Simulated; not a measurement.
# How long does CCSD(T) take for C4H9NSSe?

C4H9NSSe (SMILES CCC[Se]C(N)=S) has 16 atoms, and is taken here as neutral and with spin multiplicity 1. A run at the CCSD(T)/def2-SVP level (165 basis functions) took 79 s, on 4 threads of an Arm Neoverse V1. Every run below took under five minutes.

Neighbour distances include: C–Se 1.92 to 1.95 Å, C–S 1.65 Å, C–N 1.34 Å, C–C 1.52 Å. Single points, run with an electronic-structure code. Hardware for each run: 4 threads of an Arm Neoverse V1.

| Method | Basis | Energy (hartree) | Correlation energy (hartree) | Wall time | Notes |
| --- | --- | --- | --- | --- | --- |
| MP2 | def2-TZVPP (371 functions) | −3009.97188 | −1.34846 | 16 s | 19 frozen orbitals |
| CCSD(T) | def2-SVP (165 functions) | −3009.15266 | −1.20175 | 79 s | 19 frozen orbitals |

No cost ratio is given, since the runs differ in settings.

Another geometry was used too. Neighbour distances include: C–Se 1.93 to 1.96 Å, C–S 1.63 Å, C–N 1.34 Å, C–C 1.52 Å. Single point, computed with an electronic-structure code. Settings: def2-SVP (165 functions); no search from other starts. r²SCAN-D4 took 2.9 s on 4 threads of an Arm Neoverse V1. Result: energy −3011.62367 hartree.

The CCSD(T)/def2-SVP run was launched with `dft run input.yaml --threads 4 --pin off --max-ram 7830MiB --events-out events.jsonl --progress --plain --runs-dir runs`.

Times are wall-clock times, each measured once on a host shared with other jobs, which makes it rough. The times of the program are those of a development build of December 2026. Unless noted, its times include a search for a lower state from other starts. The results hold for the settings shown, and need not be converged.
